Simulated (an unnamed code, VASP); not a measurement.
# TiSe2: results and run times by method

The system is a slab of composition TiSe2. A run at the HSE06 level (3 atoms, 6×6×1 k mesh) took 68 s in the unnamed code, on 4 threads of an Arm Neoverse V2.

Cell: 3 atoms, edges of 3.498, 3.498 and 30.989 Å, angles of 90°, 90° and 120°. Single points with forces and stress, run with the unnamed code. Settings: no spin polarisation.

| Method | Basis | k mesh | Gap (eV) | Largest force (eV/Å) | Wall time | Hardware | Notes |
| --- | --- | --- | --- | --- | --- | --- | --- |
| PBE | PAW, 420 eV | 6×6×1 | 0.68 | 0.221 | 1.4 s | 4 threads, Arm Neoverse V2 |  |
| r²SCAN | PAW, 500 eV | 12×12×1 | 0.91 | 0.001 | 21 s | 2 threads, Arm Neoverse V2 | also bands on a path |
| HF | PAW, 420 eV | 6×6×1 | 7.53 | 0.240 | 1.7 min | 1 × NVIDIA H100 + 2 threads, AMD EPYC 7R13 (Zen 3) | also bands on a path |
| HSE06 | PAW, 420 eV | 6×6×1 | 1.55 | 0.187 | 68 s | 4 threads, Arm Neoverse V2 |  |
| PBE0 | PAW, 420 eV | 6×6×1 | 2.25 | 0.202 | 96 s | 1 × NVIDIA H100 + 2 threads, AMD EPYC 7R13 (Zen 3) | also bands on a path and fields on a grid |

With matching settings and hardware, HSE06 took about 47 times as long as PBE. No ratio to PBE is drawn for r²SCAN or PBE0, since the runs differ in hardware and settings. From PBE to HSE06 the gap goes from 0.68 to 1.55 eV.

Another structure of this composition, at the start: 3 atoms, edges of 3.493, 3.493 and 30.989 Å, angles of 90°, 90° and 120°. Relaxations of the atoms and part of the cell, run with the unnamed code. Settings: a 12×12×1 k mesh; no spin polarisation. Each run used one NVIDIA H100 GPU and 2 threads of an AMD EPYC 7R13 (Zen 3).

| Method | Basis | Gap (eV) | Wall time |
| --- | --- | --- | --- |
| LDA | PAW, 420 eV | 0.36 | 37 s |
| r²SCAN | PAW, 500 eV | 0.91 | 38 s |

No cost ratio is given, since the runs differ in settings.

Cell: 3 atoms, edges of 3.498, 3.498 and 30.989 Å, angles of 90°, 90° and 120°. Single points with forces and stress, computed with VASP 6.6.1. Settings: a 6×6×1 k mesh; no spin polarisation.

| Method | Basis | Gap (eV) | Largest force (eV/Å) |
| --- | --- | --- | --- |
| PBE | PAW (Se, Ti_sv), 400 eV | 0.68 | 0.247 |
| r²SCAN | PAW (Se, Ti_sv), 440 eV | 1.02 | 0.015 |
| HSE06 | PAW (Se, Ti_sv), 400 eV | 1.56 | 0.200 |

From PBE to HSE06 the gap goes from 0.68 to 1.56 eV.

The starting cell is the same as just above. Relaxation of the atoms and part of the cell, computed with the unnamed code. Settings: plane waves to 420 eV with PAW; a 6×6×1 k mesh; no spin polarisation. HSE06 took 3.1 min on one NVIDIA H100 GPU and 2 threads of an AMD EPYC 7R13 (Zen 3). Result: gap 1.55 eV.

The HSE06 (unnamed code, single point) run was launched with `dft run input.yaml --threads 4 --pin off --max-ram 4608MiB --backend cpu --events-out ev --progress --plain --runs-dir out`.

Each time is the wall time of a single run on a host shared with other jobs, which makes it rough. Other jobs may have used the GPU too. The times of the unnamed code are those of a development build of December 2026. Gaps lie between the cell's highest filled and lowest empty level on the k mesh. Results belong to these settings; their convergence is not shown here.
